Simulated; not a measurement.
# LiZnSiO at 3 levels of theory: results, times and hardware

LiZnSiO (SMILES [Li-]1[O][Si][Zn]1) has 4 atoms, and is taken here with a charge of −1 and with spin multiplicity 1. A run at the CCSD(T)/def2-SVPD level (93 basis functions) finished in 38 s, on 1 thread of an Arm Neoverse V1. Every run below took under a minute.

Neighbour distances: Zn–Si 2.67 Å, Li–Zn 2.70 Å, Si–O 1.63 Å, Li–O 1.77 Å. Single points, run with an electronic-structure code. Hardware for each run: 1 thread of an Arm Neoverse V1.

| Method | Basis | Energy (hartree) | Correlation energy (hartree) | Wall time | Notes |
| --- | --- | --- | --- | --- | --- |
| MP2 | def2-TZVPPD (177 functions) | −2150.33462 | −1.23333 | 48 s | 11 frozen orbitals |
| CCSD(T) | def2-SVPD (93 functions) | −2149.36889 | −0.70560 | 38 s | 11 frozen orbitals |

No ratio is drawn from the two times, since the runs differ in settings.

Another geometry was used too. Neighbour distances: Zn–Si 2.50 Å, Li–Zn 2.55 Å, Si–O 1.60 Å, Li–O 1.92 Å. Single point, computed with an electronic-structure code. Settings: def2-SVPD (93 functions); no search from other starts. r²SCAN-D4 took 3.6 s on 1 thread of an Arm Neoverse V1. Result: energy −2151.19154 hartree.

The CCSD(T)/def2-SVPD run was launched with `dft run input.yaml --threads 1 --pin off --max-ram 2610MiB --events-out events.jsonl --progress --plain --runs-dir runs`.

Each time is the wall time of a single run on a host shared with other jobs, which makes it rough. The times of the program are those of a development build of December 2026. Unless noted, its times include a search for a lower state from other starts. Results belong to these settings; their convergence is not shown here.
